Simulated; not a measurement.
# The cost of calculations on Nb3Ir

The system is a crystal of composition Nb3Ir. A relaxation of cell and atoms at the r²SCAN level (4 atoms, 4×4×4 k mesh) needed 17 s, on 1 thread of an Arm Neoverse V2. Every run below took under a minute.

Starting cell: 4 atoms, space group Pm-3m, edges of 4.061 Å, angles of 90°, 16.74 Å³ per atom. Relaxations of cell and atoms, computed with an electronic-structure code. Settings: a 4×4×4 k mesh; no spin polarisation.

| Method | Basis | Relaxed volume (Å³/atom) | Gap (eV) | Wall time | Hardware |
| --- | --- | --- | --- | --- | --- |
| PBE | PAW, 420 eV | 17.36 | none | 14 s | 1 thread, Intel Xeon Platinum 8259CL (Cascade Lake) |
| r²SCAN | PAW, 500 eV | 17.20 | none | 17 s | 1 thread, Arm Neoverse V2 |

No cost ratio is given, since the runs differ in hardware and settings.

The r²SCAN run was launched with `dft run input.yaml --threads 1 --pin off --max-ram 3072MiB --backend cpu --events-out ev --progress --plain --runs-dir out`.

Each time is the wall time of a single run on a shared host, where other jobs can slow it. The times of the program are those of a development build of December 2026. The results hold for the settings shown, and need not be converged.
